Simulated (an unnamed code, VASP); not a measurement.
# BeCd2S3 at 2 levels of theory: results, times and hardware

The system is a periodic cell of composition BeCd2S3. A run at the r²SCAN level (6 atoms, 8×8×8 k mesh) took 51 s in the unnamed code, on 1 thread of an Intel Xeon at 2.7 GHz.

Starting cell: 12 atoms, space group P1, edges of 6.775, 6.884 and 6.693 Å, angles of 99.9°, 101.5° and 119.7°, 20.99 Å³ per atom. Relaxation of cell and atoms, run with VASP 6.6.1. Settings: plane waves to 600 eV with PAW (Be, Cd, S); a 4×4×2 k mesh; no spin polarisation; PBE. Result: relaxed volume 21.58 Å³/atom, gap 1.67 eV.

Another cell: 6 atoms, space group Imm2, edges of 6.810 Å, angles of 147°, 60.5° and 130.8°, 21.51 Å³ per atom. Single point with forces and stress, run with the unnamed code. Settings: plane waves to 500 eV with PAW; an 8×8×8 k mesh; no spin polarisation. r²SCAN took 51 s on 1 thread of an Intel Xeon at 2.7 GHz. Result: gap 2.14 eV, pressure −1.2 GPa, largest force 0.141 eV/Å.

The r²SCAN run was launched with `dft run input.yaml --threads 1 --pin off --max-ram 2560MiB --backend cpu --events-out ev --progress --plain --runs-dir out`.

Times are wall-clock times, each measured once on a host shared with other jobs, which makes it rough. The times of the unnamed code are those of a development build of December 2026. Gaps are read on the k mesh, which can miss the band edges. Results belong to these settings; their convergence is not shown here.
